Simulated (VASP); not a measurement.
# The cost of calculations on AlC2H6

The system is a periodic cell of composition AlC2H6. A run at the r²SCAN level (9 atoms, 1×1×1 k mesh) took 40 min in VASP, with 1 MPI rank on an Intel Xeon.

Starting cell: 9 atoms, edges of 15.000, 15.500 and 16.000 Å, angles of 90°. Relaxation of the atoms, run with VASP 6.6.1. Further output: populations. Settings: plane waves to 520 eV with PAW (Al, C, H); a 1×1×1 k mesh; spin-polarised; symmetry off. PBE-D3(BJ) took 40 min with 2 MPI ranks on an Intel Xeon 6975P-C (Granite Rapids). Result: gap 1.47 eV, net moment 1.00 μB.

Cell: 9 atoms, edges of 15.000, 15.500 and 16.000 Å, angles of 90°. Its atoms' positions may differ from those above. Single point with forces, stress, populations and fields on a grid, run with VASP 6.6.1. Settings: plane waves to 580 eV with PAW (Al, C, H); a 1×1×1 k mesh; spin-polarised; symmetry off. r²SCAN took 40 min with 1 MPI rank on an Intel Xeon. Result: gap 2.16 eV, largest force 0.069 eV/Å, net moment 1.00 μB.

The time of r²SCAN includes a first step with PBE, which took 13 min.

Each step of the r²SCAN run was launched with `mpirun -np 1 vasp_gam > vasp.out`.

Times are wall-clock times, each measured once on a host shared with other jobs, which makes it rough. Gaps lie between the cell's highest filled and lowest empty level on the k mesh. Results belong to these settings; their convergence is not shown here.
